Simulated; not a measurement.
# Na2NbF6: results and run times by method

The system is a crystal of composition Na2NbF6. A run at the r²SCAN level (18 atoms, 5×5×3 k mesh) needed 2.9 min, on 1 thread of an Arm Neoverse V1.

Cell: 18 atoms, space group P4_2/mnm, edges of 4.989, 4.989 and 10.259 Å, angles of 90°, 14.18 Å³ per atom. Single points with forces, stress, populations and field gradients, run with an electronic-structure code. Settings: a 5×5×3 k mesh; spin-polarised. Each run used 1 thread of an Arm Neoverse V1.

| Method | Basis | Gap (eV) | Pressure (GPa) | Largest force (eV/Å) | Net moment (μB) | Wall time | Notes |
| --- | --- | --- | --- | --- | --- | --- | --- |
| PBE | PAW, 420 eV | 0.36 | 2.8 | 0.008 | 0.00 | 1.9 min | also fields on a grid |
| r²SCAN | PAW, 500 eV | 0.88 | −0.3 | 0.125 | 2.00 | 2.9 min |  |

No ratio is drawn from the two times, since the runs differ in settings.

Starting cell: 18 atoms, space group P4_2/mnm, edges of 5.042, 5.042 and 10.277 Å, angles of 90°, 14.51 Å³ per atom. Relaxation of cell and atoms, computed with an electronic-structure code. Settings: plane waves to 500 eV with PAW (an earlier set); a 6×6×3 k mesh; no spin polarisation. r²SCAN took 63 s on 6 threads of an AMD EPYC 7R43 (Zen 3). Result: relaxed volume 14.28 Å³/atom, no gap.

The r²SCAN (single point) run was launched with `dft run input.yaml --threads 1 --pin off --max-ram 3072MiB --backend cpu --events-out ev --progress --plain --runs-dir out`.

Each time is the wall time of a single run on a host shared with other jobs, which makes it rough. The program was a development build of December 2026, and later builds may differ in speed. With spin, its times can include a search for a lower state. Gaps are read on the k mesh, which can miss the band edges. Results belong to these settings; their convergence is not shown here.
